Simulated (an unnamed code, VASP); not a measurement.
# The cost of calculations on NaSi2P3

The system is a crystal of composition NaSi2P3. A run at the r²SCAN level (6 atoms, 12×12×12 k mesh) needed 52 min in VASP, with 1 MPI rank on an Intel Xeon (Emerald Rapids).

Cell: 6 atoms, space group Immm, edges of 6.556 Å, angles of 150.1°, 132.2° and 57.4°, 17.20 Å³ per atom. Single points with forces and stress, computed with VASP 6.6.1. Settings: a 12×12×12 k mesh; no spin polarisation.

| Method | Basis | Gap (eV) | Pressure (GPa) | Largest force (eV/Å) | Wall time | Hardware |
| --- | --- | --- | --- | --- | --- | --- |
| PBE | PAW (Na_pv, P, Si), 500 eV | none | −0.1 | 0.015 | 17 min | 1 MPI rank, AMD EPYC (Zen 5) |
| r²SCAN | PAW (Na_pv, P, Si), 550 eV | none | −1.5 | 0.127 | 52 min | 1 MPI rank, Intel Xeon (Emerald Rapids) |

No ratio is drawn from the two times, since the runs differ in hardware and settings. The time of r²SCAN includes a first step with PBE, which took 11 min.

Starting cell: 6 atoms, space group Immm, edges of 6.534 Å, angles of 150.6°, 133° and 56.5°, 16.60 Å³ per atom. Relaxation of cell and atoms, computed with the unnamed code. Further output: fields on a grid. Settings: plane waves to 500 eV with PAW; an 8×8×8 k mesh; no spin polarisation; r²SCAN+rVV10. Result: relaxed volume 16.85 Å³/atom, no gap.

Each step of the r²SCAN run was launched with `mpirun -np 1 vasp_std > vasp.out`.

Times are wall-clock times, each measured once on a host shared with other jobs, which makes it rough. Results belong to these settings; their convergence is not shown here.
